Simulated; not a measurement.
# How long does ωB97X take for C2H6GeOSi?

C2H6GeOSi has 11 atoms, and is taken here with a charge of +1 and with spin multiplicity 2. A run at the ωB97X/6-31G* level (104 basis functions) took 24 s, on 4 threads of an Intel Xeon at 2.8 GHz. Every run below took under a minute.

Neighbour distances include: Ge–C 1.90 Å, Si–O 1.64 Å, Si–C 1.83 Å, C–C 1.21 Å. Single point with forces, computed with an electronic-structure code. Settings: def2-mTZVPP (155 functions); restricted open-shell. SVWN5 took 4.3 s on 4 threads of an Intel Xeon at 2.8 GHz. Result: energy −2515.62602 hartree.

Another geometry was used too. Neighbour distances include: Ge–C 2.00 Å, Si–O 1.72 Å, Si–C 1.92 Å, C–C 1.27 Å. The geometry need not be a minimum. Single point with forces, computed with an electronic-structure code. Settings: 6-31G* (104 functions); unrestricted. ωB97X took 24 s on 4 threads of an Intel Xeon at 2.8 GHz. Result: energy −2520.82685 hartree.

The ωB97X/6-31G* run was launched with `dft run in.yaml --threads 4 --pin off --events-out ev --progress --plain --max-ram 10444MiB`.

Each time is the wall time of a single run on a host shared with other jobs, which makes it rough. The program was a development build of December 2026, and later builds may differ in speed. Unless noted, its times include a search for a lower state from other starts. Results belong to these settings; their convergence is not shown here.
